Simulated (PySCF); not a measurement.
# The cost of calculations on C3H7S

C3H7S (SMILES CC[CH-]S) has 11 atoms, and is taken here with a charge of −1 and with spin multiplicity 1. A run at the B3LYP-D3(BJ)/ma-def2-TZVP level (188 basis functions) needed 11 s in PySCF, on 1 thread of an Arm Neoverse N1. Every run below took under a minute.

Neighbour distances: C–S 1.78 Å, C–C 1.51 to 1.53 Å, S–H 1.37 Å, C–H 1.10 to 1.13 Å. Single points, computed with PySCF 2.14.0 (with in-house routines). Settings: ma-def2-TZVP (188 functions); density fitting. Each run used 1 thread of an Arm Neoverse N1.

| Method | Energy (hartree) | HOMO–LUMO gap (eV) | Wall time |
| --- | --- | --- | --- |
| r²SCAN-D3(BJ) | −516.63487 | 1.75 | 38 s |
| HF | −515.18630 | 5.88 | 3.5 s |
| B3LYP-D3(BJ) | −516.77842 | 2.14 | 11 s |
| LC-ωPBE | −516.54645 | 5.90 | 24 s |
| PBE0-D3(BJ) | −516.45593 | 2.47 | 11 s |

With matching settings and hardware, PBE0-D3(BJ) took about 3.2 times as long as HF. The highest filled level lies above zero in at least one run, where the extra charge is then held only by the finite basis.

Times are wall-clock times, each measured once on a host shared with other jobs, which makes it rough. Results belong to these settings; their convergence is not shown here.
